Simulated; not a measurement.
# BeGeH2 at 10 levels of theory: results, times and hardware

BeGeH2 has 4 atoms, and is taken here as neutral and with spin multiplicity 1. A run at the CCSD(T)/def2-QZVPP level (185 basis functions) needed 16 s, on 1 thread of an Arm Neoverse V2. Every run below took under a minute.

Neighbour distances: Be–Ge 2.03 Å, Ge–H 1.75 Å, Be–H 1.55 Å. Single points, run with an electronic-structure code. Settings: def2-QZVPP (185 functions). Each one ran with 1 thread of an Arm Neoverse V2.

| Method | Energy (hartree) | Correlation energy (hartree) | Wall time | Notes |
| --- | --- | --- | --- | --- |
| BLYP | −2092.96921 | – | 30 s | unrestricted |
| PBE | −2092.56820 | – | 21 s | unrestricted |
| B97M-V | −2092.54450 | – | 51 s | unrestricted |
| r²SCAN | −2092.89114 | – | 31 s | unrestricted |
| HF | −2091.12147 | – | 14 s | unrestricted |
| B3LYP | −2092.96991 | – | 22 s | unrestricted |
| PBE0 | −2092.61957 | – | 16 s | unrestricted |
| ωB97M-V | −2092.77328 | – | 58 s | unrestricted |
| B2PLYP | −2092.47108 | – | 33 s | 15 frozen orbitals; unrestricted |
| CCSD(T) | −2091.31833 | −0.21334 | 16 s | 15 frozen orbitals |

No ratio to PBE is drawn for the higher levels, because of different settings or searches for a lower state. ⟨S²⟩ of the unrestricted determinant reaches 0.82, against 0.00 for a pure spin state.

The CCSD(T) run was launched with `dft run in.yaml --threads 1 --pin off --events-out ev --progress --plain --max-ram 2393MiB`.

Times are wall-clock times, each measured once on a host shared with other jobs, which makes it rough. The times of the program are those of a development build of December 2026. Unless noted, its times include a search for a lower state from other starts. The results hold for the settings shown, and need not be converged.
